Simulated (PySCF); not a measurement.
C4H12As: results and run times by method

C4H12As (SMILES C[As+](C)(C)C) has 17 atoms, and is taken here with a charge of +1 and with spin multiplicity 1. An NMR calculation at the PBE0/pcSseg-1 level (169 basis functions) finished in 17 s in PySCF, on 1 thread of an Arm Neoverse V2. Every run below took under a minute.

Neighbour distances: C–As 1.93 Å, C–H 1.09 Å. NMR calculations with field gradients, computed with PySCF 2.14.0 (with in-house routines). Settings: density fitting. Each run used 1 thread of an Arm Neoverse V2.

Method  Basis                     Mean C shielding (ppm)  Mean H shielding (ppm)  HOMO–LUMO gap (eV)  Wall time  Notes
B97-2   def2-SVP (148 functions)  182.4                   29.94                   11.15               24 s       continuum solvent, chloroform
PBE0    pcSseg-1 (169 functions)  173.3                   29.59                   11.24               17 s

No ratio is drawn from the two times, since the runs differ in settings.

Each time is the wall time of a single run on a host shared with other jobs, which makes it rough. The results hold for the settings shown, and need not be converged.
